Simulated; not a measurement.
# What PBE and PBE0 cost for C4H14N2Ti

C4H14N2Ti has 21 atoms, and is taken here as neutral and with spin multiplicity 3, which need not be its ground state. A run at the PBE0-D4/def2-TZVP level (315 basis functions) needed 89 s, on 4 threads of an Intel Xeon at 2.8 GHz.

Neighbour distances include: Ti–N 1.85 to 1.86 Å, Ti–C 2.74 to 2.91 Å, C–N 1.44 Å, Ti–H 1.72 to 1.73 Å. Single points, run with an electronic-structure code. Settings: def2-TZVP (315 functions); unrestricted; no search from other starts. Each run used 4 threads of an Intel Xeon at 2.8 GHz.
- PBE-D4 (started from an earlier run): 9.5 s; energy −1119.23690 hartree
- r²SCAN-D4 (started from an earlier run): 21 s; energy −1119.60942 hartree
- PBE0-D4: 89 s; energy −1119.27153 hartree

No ratio to PBE-D4 is drawn for r²SCAN-D4 or PBE0-D4, because of different settings or a start from an earlier run.

The PBE0-D4 run was launched with `dft run in.yaml --threads 4 --pin off --events-out ev --progress --plain --max-ram 4787MiB`.

Times are wall-clock times, each measured once on a host shared with other jobs, which makes it rough. The program was a development build of December 2026, and later builds may differ in speed. The results hold for the settings shown, and need not be converged.
